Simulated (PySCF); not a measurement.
# C13H12N2O3 at 3 levels of theory: results, times and hardware

C13H12N2O3 (SMILES O=C(CCn1ccnc1)c1ccc2c(c1)OCO2) has 30 atoms, and is taken here as neutral and with spin multiplicity 1. An NMR calculation at the B3LYP/pcSseg-1 level (366 basis functions) needed 3.9 min in PySCF, on 1 thread of an AMD EPYC 9R14 (Zen 4). Every run below took under ten minutes.

Neighbour distances: C–O 1.21 to 1.41 Å, C–N 1.30 to 1.44 Å, C–C 1.36 to 1.53 Å, C–H 1.07 to 1.10 Å. NMR calculations, run with PySCF 2.14.0 (with in-house routines). Settings: pcSseg-1 (366 functions); density fitting. Hardware for each run: 1 thread of an AMD EPYC 9R14 (Zen 4).

| Method | Mean C shielding (ppm) | Mean H shielding (ppm) | HOMO–LUMO gap (eV) | Wall time |
| --- | --- | --- | --- | --- |
| PBE | 60.9 | 25.61 | 2.83 | 6.0 min |
| B3LYP | 57.7 | 25.82 | 4.34 | 3.9 min |
| PBE0 | 63.7 | 25.65 | 4.73 | 4.7 min |

No ratio to PBE is drawn for B3LYP or PBE0, because of possibly different loads on the hosts. A busy host probably lengthened the runs of PBE, B3LYP and PBE0.

Times are wall-clock times, each measured once on a host shared with other jobs, which makes it rough. The results hold for the settings shown, and need not be converged.
